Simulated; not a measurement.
# How long does CCSD(T) take for C2H3AlN?

C2H3AlN has 7 atoms, and is taken here with a charge of +1 and with spin multiplicity 1. A run at the CCSD(T)/def2-TZVPP level (177 basis functions) took 28 s, on 2 threads of an Arm Neoverse V2. Every run below took under a minute.

Neighbour distances include: Al–N 1.85 Å, Al–C 1.95 to 2.08 Å, C–N 1.27 Å, C–C 1.55 Å. Single points, computed with an electronic-structure code. Settings: def2-TZVPP (177 functions). Each one ran with 2 threads of an Arm Neoverse V2.

| Method | Energy (hartree) | Correlation energy (hartree) | HOMO–LUMO gap (eV) | Wall time | Notes |
| --- | --- | --- | --- | --- | --- |
| PBE-D4 | −374.62554 | – | – | 1.8 s |  |
| r²SCAN-D4 | −374.81359 | – | – | 3.6 s |  |
| B3LYP-D4 | −374.94449 | – | – | 2.6 s |  |
| PBE0-D4 | −374.64457 | – | 3.95 | 2.2 s |  |
| ωB97M-V | −374.84908 | – | – | 8.0 s |  |
| CCSD(T) | −374.19823 | −0.62658 | – | 28 s | 8 frozen orbitals |

On like hardware and at like settings, r²SCAN-D4 took about 2.1 times as long as PBE-D4, ωB97M-V about 4.6 times and CCSD(T) about 16 times.

The CCSD(T) run was launched with `dft run in.yaml --threads 2 --pin off --events-out ev --progress --plain --max-ram 4352MiB`.

Each time is the wall time of a single run on a shared host, where other jobs can slow it. The times of the program are those of a development build of December 2026. Unless noted, its times include a search for a lower state from other starts. Results belong to these settings; their convergence is not shown here.
